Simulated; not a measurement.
Timings for GaSnGeH3O: HF and r²SCAN

GaSnGeH3O has 7 atoms, and is taken here as neutral and with spin multiplicity 1. A run at the r²SCAN-D4/def2-SVP level (119 basis functions) needed 3.3 s, on 2 threads of an Arm Neoverse V1. Every run below took under ten seconds.

Neighbour distances: Sn–Ge 3.01 Å, Ge–O 1.78 Å, Ga–O 1.86 Å. No bond of normal length joins GaSnGeO, H, H and H, which come within 2.09 Å. Single points, computed with an electronic-structure code. Each run used 2 threads of an Arm Neoverse V1.

Method     Basis                     Energy (hartree)  Wall time  Notes
r²SCAN-D4  def2-SVP (119 functions)  −4292.58895       3.3 s      no search from other starts; core potential
HF         STO-3G (71 functions)     −9991.17380       9.3 s

No ratio is drawn from the two times, since the runs differ in settings.

The r²SCAN-D4/def2-SVP run was launched with:
    dft run input.yaml --threads 2 --pin off --max-ram 4350MiB --events-out events.jsonl --progress --plain --runs-dir runs

Times are wall-clock times, each measured once on a shared host, where other jobs can slow it. The times of the program are those of a development build of December 2026. Unless noted, its times include a search for a lower state from other starts. Results belong to these settings; their convergence is not shown here.
